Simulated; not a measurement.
# How long does HSE06 take for NbSi10O24?

The system is a supercell of composition NbSi10O24 with a charge of −1 per cell. A run at the HSE06 level (35 atoms, 1×1×1 shifted k mesh) took 23 s, on 8 threads of an Arm Neoverse V2, building on an earlier run.

Cell: 35 atoms, edges of 7.454, 7.454 and 10.042 Å, angles of 70.3°, 70.3° and 71.4°, 13.75 Å³ per atom. Single points with forces, run with an electronic-structure code. Settings: a 1×1×1 shifted k mesh; no spin polarisation. Each run used 8 threads of an Arm Neoverse V2.

| Method | Basis | Gap (eV) | Largest force (eV/Å) | Wall time | Notes |
| --- | --- | --- | --- | --- | --- |
| PBE | PAW (an earlier set), 420 eV | 3.23 | 0.033 | 1.7 s | started from an earlier run; also populations and analysis of states |
| r²SCAN | PAW (an earlier set), 500 eV | 3.65 | 0.560 | 5.8 s |  |
| HSE06 | PAW (an earlier set), 420 eV | 4.95 | 1.267 | 23 s | started from an earlier run; also populations and analysis of states |

No ratio to PBE is drawn for r²SCAN or HSE06, because of different settings or a start from an earlier run. The gap is 1.72 eV wider with HSE06 than with PBE.

The HSE06 run was launched with `dft run input.yaml --threads 8 --pin off --max-ram 19783MiB --backend cpu --events-out ev --progress --plain --runs-dir out`.

Each time is the wall time of a single run on a shared host, where other jobs can slow it. The program was a development build of December 2026, and later builds may differ in speed. Gaps lie between the cell's highest filled and lowest empty level on the k mesh. The 1×1×1 mesh is coarse, and a denser one would cost more. The results hold for the settings shown, and need not be converged.
